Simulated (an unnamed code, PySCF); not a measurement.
# Timings for C4H6N2: PBE, MP2 and more

C4H6N2 (SMILES Cc1cc[nH]n1) has 12 atoms, and is taken here as neutral and with spin multiplicity 1. A run at the MP2/def2-TZVPP level (270 basis functions) took 26 s in the unnamed code, on 2 threads of an Intel Xeon at 2.5 GHz (Skylake/Cascade Lake).

Neighbour distances include: N–N 1.33 Å, C–N 1.33 to 1.35 Å, C–C 1.38 to 1.49 Å, N–H 1.01 Å. NMR calculations, run with PySCF 2.14.0 (with in-house routines). Settings: pcSseg-2 (300 functions); density fitting.

| Method | Mean C shielding (ppm) | Mean H shielding (ppm) | HOMO–LUMO gap (eV) |
| --- | --- | --- | --- |
| PBE | 76.9 | 26.26 | 5.39 |
| BHandHLYP | 77.3 | 26.43 | 9.05 |
| WP04 | 65.3 | 26.74 | 6.38 |
| ωB97X-D | 77.9 | 26.39 | 11.09 |

No ratio to PBE is drawn for BHandHLYP, WP04 or ωB97X-D, since the runs differ in hardware.

Another geometry was used too. Neighbour distances include: N–N 1.35 Å, C–N 1.35 to 1.36 Å, C–C 1.39 to 1.50 Å, N–H 1.02 Å. Single points, computed with the unnamed code. Each one ran with 2 threads of an Intel Xeon at 2.5 GHz (Skylake/Cascade Lake).

| Method | Basis | Energy (hartree) | Correlation energy (hartree) | Wall time | Notes |
| --- | --- | --- | --- | --- | --- |
| MP2 | def2-TZVPP (270 functions) | −264.99246 | −1.06162 | 26 s | 6 frozen orbitals |
| CCSD(T) | def2-SVP (114 functions) | −264.57853 | −0.94248 | 24 s | 6 frozen orbitals |

No cost ratio is given, since the runs differ in settings.

Another geometry was used too. Neighbour distances include: N–N 1.33 Å, C–N 1.32 to 1.35 Å, C–C 1.37 to 1.49 Å, N–H 1.01 Å. Single point, run with the unnamed code. Settings: def2-SVP (114 functions); no search from other starts. r²SCAN-D4 took 3.3 s on 2 threads of an Intel Xeon at 2.5 GHz (Skylake/Cascade Lake). Result: energy −265.17513 hartree, HOMO–LUMO gap 5.92 eV.

The MP2/def2-TZVPP run was launched with `dft run input.yaml --threads 2 --pin off --max-ram 5220MiB --events-out events.jsonl --progress --plain --runs-dir runs`.

Times are wall-clock times, each measured once on a host shared with other jobs, which makes it rough. The times of the unnamed code are those of a development build of December 2026. Unless noted, its times include a search for a lower state from other starts. Results belong to these settings; their convergence is not shown here.
